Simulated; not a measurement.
# The cost of calculations on In4As4H14

In4As4H14 has 22 atoms, and is taken here as neutral and with spin multiplicity 3, which need not be its ground state. A run at the PBE0-D4/def2-TZVP level (476 basis functions) needed 16 s, on one NVIDIA H100 GPU and 2 threads of an AMD EPYC 7R13 (Zen 3). Every run below took under a minute.

Neighbour distances: In–As 2.68 to 2.80 Å, In–H 1.74 Å, As–H 1.53 Å. Single points, computed with an electronic-structure code. Settings: def2-TZVP (476 functions); unrestricted; no search from other starts; density fitting; core potential. Hardware for each run: one NVIDIA H100 GPU and 2 threads of an AMD EPYC 7R13 (Zen 3).
- PBE-D4 (started from an earlier run): 13 s; energy −9711.06314 hartree
- PBE0-D4: 16 s; energy −9711.32199 hartree

No cost ratio is given, since the runs differ in settings.

The PBE0-D4 run was launched with `dft run in.yaml --threads 2 --pin off --events-out ev --progress --plain --max-ram 32768MiB --backend cuda --devices 0, --max-vram 18GiB`.

Each time is the wall time of a single run on a host shared with other jobs, which makes it rough. Other jobs may have used the GPU too. The program was a development build of December 2026, and later builds may differ in speed. Results belong to these settings; their convergence is not shown here.
